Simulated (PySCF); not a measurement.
# C4H4O2: results and run times by method

C4H4O2 (SMILES OC(O)=C1C=C1) has 10 atoms, and is taken here as neutral and with spin multiplicity 1. An NMR calculation at the PBE0/pcSseg-1 level (122 basis functions) finished in 19 s in PySCF, on 1 thread of an Intel Xeon at 2.5 GHz. Every run below took under a minute.

Neighbour distances: C–O 1.35 to 1.37 Å, C–C 1.31 to 1.46 Å, O–H 0.96 to 0.97 Å, C–H 1.09 Å. NMR calculation, run with PySCF 2.14.0 (with in-house routines). Settings: pcSseg-1 (122 functions); density fitting. PBE0 took 19 s on 1 thread of an Intel Xeon at 2.5 GHz. Result: mean C shielding 67.6 ppm, mean H shielding 26.25 ppm, HOMO–LUMO gap 4.54 eV.

The geometry is the same as above. Single point, run with PySCF 2.14.0 (with in-house routines). Settings: def2-TZVP (210 functions); density fitting. ωB97X-D3(BJ) took 24 s on 1 thread of an Intel Xeon at 2.5 GHz. Result: energy −305.34964 hartree, HOMO–LUMO gap 9.02 eV, dipole 2.56 D.

Times are wall-clock times, each measured once on a shared host, where other jobs can slow it. Results belong to these settings; their convergence is not shown here.
